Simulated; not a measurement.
# Timings for C3HBrClNO: r²SCAN, CCSD(T) and more

C3HBrClNO (SMILES Clc1ncc(Br)o1) has 8 atoms, and is taken here as neutral and with spin multiplicity 1. A run at the CCSD(T)/def2-SVP level (125 basis functions) took 52 s, on 2 threads of an Intel Xeon at 2.5 GHz (Skylake/Cascade Lake). Every run below took under a minute.

Neighbour distances include: C–Br 1.85 Å, C–Cl 1.69 Å, C–O 1.36 to 1.37 Å, C–N 1.29 to 1.38 Å. Single points, run with an electronic-structure code. Hardware for each run: 2 threads of an Intel Xeon at 2.5 GHz (Skylake/Cascade Lake).

| Method | Basis | Energy (hartree) | Correlation energy (hartree) | Wall time | Notes |
| --- | --- | --- | --- | --- | --- |
| MP2 | def2-TZVPP (259 functions) | −3276.82778 | −1.35508 | 29 s | 19 frozen orbitals |
| CCSD(T) | def2-SVP (125 functions) | −3275.86330 | −1.15118 | 52 s | 19 frozen orbitals |

No ratio is drawn from the two times, since the runs differ in settings.

Another geometry was used too. Neighbour distances include: C–Br 1.85 Å, C–Cl 1.68 Å, C–O 1.35 to 1.36 Å, C–N 1.29 to 1.36 Å. Single point, computed with an electronic-structure code. Settings: def2-SVP (125 functions); no search from other starts. r²SCAN-D4 took 4.5 s on 2 threads of an Intel Xeon at 2.5 GHz (Skylake/Cascade Lake). Result: energy −3278.41552 hartree, HOMO–LUMO gap 4.76 eV.

The CCSD(T)/def2-SVP run was launched with `dft run input.yaml --threads 2 --pin off --max-ram 5220MiB --events-out events.jsonl --progress --plain --runs-dir runs`.

Each time is the wall time of a single run on a shared host, where other jobs can slow it. The times of the program are those of a development build of December 2026. Unless noted, its times include a search for a lower state from other starts. Results belong to these settings; their convergence is not shown here.
